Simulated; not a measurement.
# How long does r²SCAN take for GeSiHCl?

GeSiHCl has 4 atoms, and is taken here as neutral and with spin multiplicity 3, which need not be its ground state. A run at the r²SCAN-D4/def2-SVP level (73 basis functions) finished in 3.6 s, on 1 thread of an Intel Xeon Platinum 8259CL (Cascade Lake).

Neighbour distances: Ge–Cl 2.20 Å, Ge–Si 2.48 Å. No bond of normal length joins GeSiCl and H, which come within 1.91 Å. Single points, computed with an electronic-structure code. Settings: unrestricted. Each one ran with 1 thread of an Intel Xeon Platinum 8259CL (Cascade Lake).

| Method | Basis | Energy (hartree) | Wall time | Notes |
| --- | --- | --- | --- | --- |
| r²SCAN-D4 | def2-SVP (73 functions) | −2826.67007 | 3.6 s | no search from other starts |
| HF | STO-3G (37 functions) | −2792.40887 | 1.2 s |  |

No cost ratio is given, since the runs differ in settings.

The r²SCAN-D4/def2-SVP run was launched with `dft run input.yaml --threads 1 --pin off --max-ram 2610MiB --events-out events.jsonl --progress --plain --runs-dir runs`.

Each time is the wall time of a single run on a host shared with other jobs, which makes it rough. The program was a development build of December 2026, and later builds may differ in speed. Unless noted, its times include a search for a lower state from other starts. Results belong to these settings; their convergence is not shown here.
